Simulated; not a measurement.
# C6H2N2Se at 3 levels of theory: results, times and hardware

C6H2N2Se (SMILES N#Cc1ccc(C#N)[se]1) has 11 atoms, and is taken here as neutral and with spin multiplicity 1. A run at the CCSD(T)/def2-SVP level (154 basis functions) needed 2.0 min, on 2 threads of an Arm Neoverse V2. Every run below took under five minutes.

Neighbour distances: C–Se 1.87 Å, C–N 1.17 Å, C–C 1.39 to 1.41 Å, C–H 1.09 Å. Single points, computed with an electronic-structure code. Hardware for each run: 2 threads of an Arm Neoverse V2.
- MP2 (def2-TZVPP, 324 functions; 17 frozen orbitals): 26 s; energy −2738.75328 hartree, correlation energy −1.57036 hartree
- CCSD(T) (def2-SVP, 154 functions; 17 frozen orbitals): 2.0 min; energy −2737.88573 hartree, correlation energy −1.38418 hartree

No ratio is drawn from the two times, since the runs differ in settings.

Another geometry was used too. Neighbour distances: C–Se 1.87 Å, C–N 1.15 Å, C–C 1.38 to 1.40 Å, C–H 1.08 Å. Single point, run with an electronic-structure code. Settings: def2-SVP (154 functions); no search from other starts. r²SCAN-D4 took 4.8 s on 2 threads of an Arm Neoverse V2. Result: energy −2740.10378 hartree, HOMO–LUMO gap 3.45 eV.

The CCSD(T)/def2-SVP run was launched with `dft run input.yaml --threads 2 --pin off --max-ram 5220MiB --events-out events.jsonl --progress --plain --runs-dir runs`.

Times are wall-clock times, each measured once on a host shared with other jobs, which makes it rough. The program was a development build of December 2026, and later builds may differ in speed. Unless noted, its times include a search for a lower state from other starts. The results hold for the settings shown, and need not be converged.
